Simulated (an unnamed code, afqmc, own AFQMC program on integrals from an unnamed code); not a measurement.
# Timings for WSiH2: PBE, CCSDT(Q) and more

WSiH2 has 4 atoms, and is taken here with a charge of +1 and with spin multiplicity 6, which need not be its ground state. A run at the CCSDT(Q)/def2-TZVPP level (126 basis functions) needed 43 s in the unnamed code, on one NVIDIA H100 GPU and 2 threads of an AMD EPYC 7R13 (Zen 3).

Neighbour distances: W–Si 2.36 Å, Si–H 1.48 Å. Single points, computed with the unnamed code. Settings: core potential.

| Method | Basis | Energy (hartree) | Correlation energy (hartree) | Wall time | Hardware | Notes |
| --- | --- | --- | --- | --- | --- | --- |
| PBE | def2-TZVPP (126 functions) | −357.26096 | – | 8.5 s | 1 × NVIDIA H100 + 2 threads, AMD EPYC 7R13 (Zen 3) | unrestricted |
| r²SCAN | def2-TZVPP (126 functions) | −357.39284 | – | 6.5 s | 1 × NVIDIA H100 + 2 threads, AMD EPYC 7R13 (Zen 3) | unrestricted |
| HF | def2-TZVPP (126 functions) | −356.20103 | – | 5.0 s | 1 thread, AMD EPYC 7R13 (Zen 3) | unrestricted |
| B3LYP | def2-TZVPP (126 functions) | −357.41758 | – | 10 s | 1 × NVIDIA H100 + 2 threads, AMD EPYC 7R13 (Zen 3) | unrestricted |
| HSE06 | def2-TZVPP (126 functions) | −357.24255 | – | 8.0 s | 1 × NVIDIA H100 + 2 threads, AMD EPYC 7R13 (Zen 3) | unrestricted |
| PBE0 | def2-TZVPP (126 functions) | −357.24941 | – | 7.0 s | 1 × NVIDIA H100 + 2 threads, AMD EPYC 7R13 (Zen 3) | unrestricted |
| B2PLYP | def2-TZVPP (126 functions) | −357.05365 | – | 7.5 s | 1 × NVIDIA H100 + 2 threads, AMD EPYC 7R13 (Zen 3) | 9 frozen orbitals; unrestricted |
| MP2 | def2-SVP (60 functions) | −356.23719 | −0.15112 | 1.7 s | 1 thread, Arm Neoverse V2 | 9 frozen orbitals; unrestricted; also forces |
| RPA@PBE | def2-TZVPP (126 functions) | −356.58661 | −0.42026 | 8.5 s | 1 × NVIDIA H100 + 2 threads, AMD EPYC 7R13 (Zen 3) | 9 frozen orbitals; unrestricted |
| SC-NEVPT2(11,11) | def2-SVP (60 functions) | −356.22763 | – | 19 s | 1 thread, Arm Neoverse V2 | frozen core; restricted open-shell |
| CCSD(T) | def2-TZVPP (126 functions) | −356.43491 | −0.23387 | 13 s | 1 × NVIDIA H100 + 2 threads, AMD EPYC 7R13 (Zen 3) | 9 frozen orbitals; unrestricted |
| CCSDT(Q) | def2-TZVPP (126 functions) | −356.43675 | −0.23571 | 43 s | 1 × NVIDIA H100 + 2 threads, AMD EPYC 7R13 (Zen 3) | 9 frozen orbitals; unrestricted |

No ratio to PBE/def2-TZVPP is drawn for the higher levels, because of different hardware or settings or searches for a lower state. CCSDT(Q)/def2-TZVPP lies 1.84 millihartree below CCSD(T)/def2-TZVPP. A busy host probably lengthened several of these runs.

Another geometry was used too. Neighbour distances: W–Si 2.44 Å, Si–H 1.48 Å. Single point, computed with afqmc (an in-house AFQMC program). Settings: def2-SVP (60 functions); unrestricted; 11 correlated electrons; integrals made beforehand. AFQMC/HF (phaseless, with the HF trial state; statistical error 0.67 millihartree) result: energy −356.27710 hartree.

The CCSDT(Q)/def2-TZVPP run was launched with `dft run in.yaml --threads 2 --pin off --events-out ev --progress --plain --max-ram 24576MiB --backend cuda --devices 0, --max-vram 18GiB`.

Each time is the wall time of a single run on a shared host, where other jobs can slow it. Other jobs may have used the GPU too. The times of the unnamed code are those of a development build of December 2026. Unless noted, its times include a search for a lower state from other starts. Results belong to these settings; their convergence is not shown here.
